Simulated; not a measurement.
# How long does PBE0 take for AlBSi2H7?

AlBSi2H7 has 11 atoms, and is taken here with a charge of +1 and with spin multiplicity 3, which need not be its ground state. A run at the PBE0/def2-TZVPD level (229 basis functions) needed 1.9 min, on 1 thread of an Intel Xeon Platinum 8259CL (Cascade Lake).

Neighbour distances include: Si–Si 2.52 Å, B–Si 1.99 Å, Al–B 2.01 Å, Si–H 1.48 to 1.68 Å. Single point, computed with an electronic-structure code. Settings: def2-TZVPD (229 functions); unrestricted. PBE0 took 1.9 min on 1 thread of an Intel Xeon Platinum 8259CL (Cascade Lake). Result: energy −849.64568 hartree.

Another geometry was used too. Neighbour distances include: Si–Si 2.49 Å, B–Si 1.98 Å, Al–B 1.99 Å, Si–H 1.48 to 1.69 Å. Single point, computed with an electronic-structure code. Settings: def2-SVP (103 functions); unrestricted; no search from other starts. r²SCAN-D4 took 15 s on 1 thread of an Intel Xeon Platinum 8259CL (Cascade Lake). Result: energy −849.63489 hartree.

The PBE0/def2-TZVPD run was launched with `dft run input.yaml --threads 1 --pin off --max-ram 2610MiB --events-out events.jsonl --progress --plain --runs-dir runs`.

Times are wall-clock times, each measured once on a shared host, where other jobs can slow it. The times of the program are those of a development build of December 2026. Unless noted, its times include a search for a lower state from other starts. Results belong to these settings; their convergence is not shown here.
